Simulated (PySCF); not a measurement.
# The cost of calculations on C11H10F2

C11H10F2 (SMILES C=CC1Cc2cccc(C(F)F)c21) has 23 atoms, and is taken here as neutral and with spin multiplicity 1. An NMR calculation at the mPW1PW91/6-31G* level (202 basis functions) took 54 s in PySCF, on 1 thread of an Intel Xeon Platinum 8375C (Ice Lake). Every run below took under five minutes.

Neighbour distances: C–F 1.36 Å, C–C 1.32 to 1.57 Å, C–H 1.08 to 1.10 Å. NMR calculations, computed with PySCF 2.14.0 (with in-house routines). Settings: 6-31G* (202 functions); density fitting. Each run used 1 thread of an Intel Xeon Platinum 8375C (Ice Lake).

| Method | Mean C shielding (ppm) | Mean H shielding (ppm) | HOMO–LUMO gap (eV) | Wall time |
| --- | --- | --- | --- | --- |
| mPW1PW91 | 86.4 | 26.76 | 6.48 | 54 s |
| ωB97X-D | 86.9 | 26.82 | 9.97 | 71 s |

Each time is the wall time of a single run on a shared host, where other jobs can slow it. Results belong to these settings; their convergence is not shown here.
